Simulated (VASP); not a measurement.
# How long does r²SCAN take for CeTe?

The system is a crystal of composition CeTe. A run at the r²SCAN level (2 atoms, 6×6×6 k mesh) finished in 1.9 min in VASP, with 1 MPI rank on an AMD EPYC (Zen 5). Every run below took under five minutes.

Cell: 2 atoms, space group Pm-3m, edges of 3.861 Å, angles of 90°, 28.78 Å³ per atom. Single points with populations, computed with VASP 6.6.1. Settings: plane waves to 520 eV with PAW (Ce, Te); spin-polarised.

| Method | k mesh | Gap (eV) | Pressure (GPa) | Net moment (μB) | Wall time | Hardware | Notes |
| --- | --- | --- | --- | --- | --- | --- | --- |
| LDA | 8×8×8 | none | −4.3 | 1.23 | 2.4 min | 1 MPI rank, Intel Xeon Platinum 8259CL (Cascade Lake) |  |
| PBE | 7×7×7 | none | 0.8 | 1.75 | 29 s | 1 MPI rank, Intel Xeon 6975P-C (Granite Rapids) | also fields on a grid |

No ratio is drawn from the two times, since the runs differ in hardware and settings.

Another cell: 2 atoms, space group Pm-3m, edges of 3.916 Å, angles of 90°, 30.02 Å³ per atom. Single point, computed with VASP 6.6.1. Settings: plane waves to 800 eV with PAW (Ce, Te); a 6×6×6 k mesh; no spin polarisation. r²SCAN took 1.9 min with 1 MPI rank on an AMD EPYC (Zen 5). Result: no gap, pressure −3.4 GPa.

The time of r²SCAN includes a first step with PBE, which took 22 s.

Each step of the r²SCAN run was launched with `mpirun -np 1 vasp_std > vasp.out`.

Each time is the wall time of a single run on a shared host, where other jobs can slow it. Some runs may not have reached the lowest state. The results hold for the settings shown, and need not be converged.
